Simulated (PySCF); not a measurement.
# CH5O4V at 5 levels of theory: results, times and hardware

CH5O4V (SMILES C[O][V](=[O])([OH])[OH]) has 11 atoms, and is taken here as neutral and with spin multiplicity 1. A run at the MP2/def2-SVP level (126 basis functions) took 2.1 min in PySCF, on 1 thread of an Intel Xeon at 2.5 GHz (Skylake/Cascade Lake).

Neighbour distances: V–O 1.56 to 1.78 Å, C–O 1.40 Å, O–H 0.96 Å, C–H 1.09 Å. Single points with forces, run with PySCF 2.14.0. Each one ran with 1 thread of an Intel Xeon at 2.5 GHz (Skylake/Cascade Lake).

| Method | Basis | Energy (hartree) | Correlation energy (hartree) | HOMO–LUMO gap (eV) | Dipole (D) | Wall time | Notes |
| --- | --- | --- | --- | --- | --- | --- | --- |
| TPSS | STO-3G (48 functions) | −1271.96627 | – | 5.62 | 1.36 | 78 s |  |
| HF | def2-SVP (126 functions) | −1282.70423 | – | 14.25 | 1.75 | 79 s |  |
| B3LYP | 6-31G* (124 functions) | −1286.11663 | – | 5.98 | 1.80 | 2.9 min | Cartesian functions |
| PBE0 | def2-SVP (126 functions) | −1285.19830 | – | 6.32 | 1.72 | 3.1 min |  |
| MP2 | def2-SVP (126 functions) | −1284.11284 | −1.40861 | – | – | 2.1 min | 10 frozen orbitals |

On like hardware and at like settings, MP2/def2-SVP took about 0.69 times as long as PBE0/def2-SVP. A ratio under one can come from fewer iterations or a quieter host.

The MP2/def2-SVP run was launched with `OMP_NUM_THREADS=1 python input.py`.

Times are wall-clock times, each measured once on a shared host, where other jobs can slow it. The results hold for the settings shown, and need not be converged.
